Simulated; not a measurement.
# What PBE and MP2 cost for Zn5O5

Zn5O5 has 10 atoms, and is taken here with a charge of −1 and with spin multiplicity 2. A run at the MP2/def2-SVPD level (285 basis functions) took 60 s, on 4 threads of an Arm Neoverse V1, building on an earlier run. Every run below took under five minutes.

Neighbour distances: Zn–Zn 2.77 Å, Zn–O 1.81 Å. Single points, run with an electronic-structure code. Settings: unrestricted; no search from other starts; started from an earlier run. Each run used 4 threads of an Arm Neoverse V1.

| Method | Basis | Energy (hartree) | Correlation energy (hartree) | Wall time | Notes |
| --- | --- | --- | --- | --- | --- |
| PBE-D4 | def2-SVPD (285 functions) | −9270.14053 | – | 20 s |  |
| r²SCAN-D4 | def2-SVP (225 functions) | −9271.49550 | – | 26 s |  |
| PBE0-D4 | def2-SVPD (285 functions) | −9270.21093 | – | 46 s |  |
| MP2 | def2-SVPD (285 functions) | −9264.62573 | −2.62314 | 60 s | 50 frozen orbitals |

No ratio to PBE-D4/def2-SVPD is drawn for r²SCAN-D4/def2-SVP, PBE0-D4/def2-SVPD or MP2/def2-SVPD, because of different settings or a start from an earlier run. The highest filled level lies above zero in at least one run, where the extra charge is then held only by the finite basis.

The MP2/def2-SVPD run was launched with `dft run in.yaml --threads 4 --pin off --events-out ev --progress --plain --max-ram 6963MiB`.

Times are wall-clock times, each measured once on a host shared with other jobs, which makes it rough. The program was a development build of December 2026, and later builds may differ in speed. The results hold for the settings shown, and need not be converged.
